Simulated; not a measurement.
# What r²SCAN and CCSD(T) cost for C6H7F2O

C6H7F2O (SMILES FC(F)OC1C=C[CH+]C1) has 16 atoms, and is taken here with a charge of +1 and with spin multiplicity 1. A run at the CCSD(T)/def2-SVP level (161 basis functions) finished in 66 s, on 4 threads of an Arm Neoverse V2. Every run below took under five minutes.

Neighbour distances: C–F 1.34 to 1.35 Å, C–O 1.38 to 1.40 Å, C–C 1.39 to 1.56 Å, C–H 1.09 to 1.12 Å. Single points, run with an electronic-structure code. Each run used 4 threads of an Arm Neoverse V2.

| Method | Basis | Energy (hartree) | Correlation energy (hartree) | Wall time | Notes |
| --- | --- | --- | --- | --- | --- |
| MP2 | def2-TZVPP (377 functions) | −506.59485 | −1.65356 | 11 s | 9 frozen orbitals |
| CCSD(T) | def2-SVP (161 functions) | −505.75688 | −1.41349 | 66 s | 9 frozen orbitals |

No ratio is drawn from the two times, since the runs differ in settings.

Another geometry was used too. Neighbour distances: C–F 1.35 Å, C–O 1.36 to 1.41 Å, C–C 1.38 to 1.55 Å, C–H 1.08 to 1.12 Å. Single point, run with an electronic-structure code. Settings: def2-SVP (161 functions); no search from other starts. r²SCAN-D4 took 2.5 s on 4 threads of an Arm Neoverse V2. Result: energy −506.79947 hartree.

The CCSD(T)/def2-SVP run was launched with `dft run input.yaml --threads 4 --pin off --max-ram 7830MiB --events-out events.jsonl --progress --plain --runs-dir runs`.

Each time is the wall time of a single run on a shared host, where other jobs can slow it. The program was a development build of December 2026, and later builds may differ in speed. Unless noted, its times include a search for a lower state from other starts. The results hold for the settings shown, and need not be converged.
